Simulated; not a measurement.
C2H2FSi: results and run times by method

C2H2FSi has 6 atoms, and is taken here with a charge of +1 and with spin multiplicity 1. A run at the CCSD(T)/def2-TZVP level (142 basis functions) needed 9.3 s, on 1 thread of an AMD EPYC 9R45 (Zen 5). Every run below took under ten seconds.

Neighbour distances include: Si–F 1.57 Å, Si–C 1.75 Å, C–C 1.22 Å, Si–H 1.46 Å. Single points, run with an electronic-structure code. Settings: def2-TZVP (142 functions). Each one ran with 1 thread of an AMD EPYC 9R45 (Zen 5).

Method   Energy (hartree)  Correlation energy (hartree)  Wall time  Notes
PBE      −466.15517        –                             1.1 s
HF       −465.05695        –                             0.58 s
B3LYP    −466.52385        –                             1.6 s
ωB97M-V  −466.43019        –                             4.2 s
MP2      −465.68817        −0.63122                      1.5 s      8 frozen orbitals
CCSD(T)  −465.73240        −0.67545                      9.3 s      8 frozen orbitals

At the same numerical settings on the same kind of machine, ωB97M-V took about 3.7 times as long as PBE, and MP2 about 1.3 times. No ratio to PBE is drawn for CCSD(T), since the runs differ in settings. MP2 gives 93 % of the correlation energy of CCSD(T).

The CCSD(T) run was launched with:
    dft run input.yaml --threads 1 --pin off --max-ram 3480MiB --events-out events.jsonl --progress --plain --runs-dir runs

Each time is the wall time of a single run on a shared host, where other jobs can slow it. The times of the program are those of a development build of December 2026. Unless noted, its times include a search for a lower state from other starts. The results hold for the settings shown, and need not be converged.
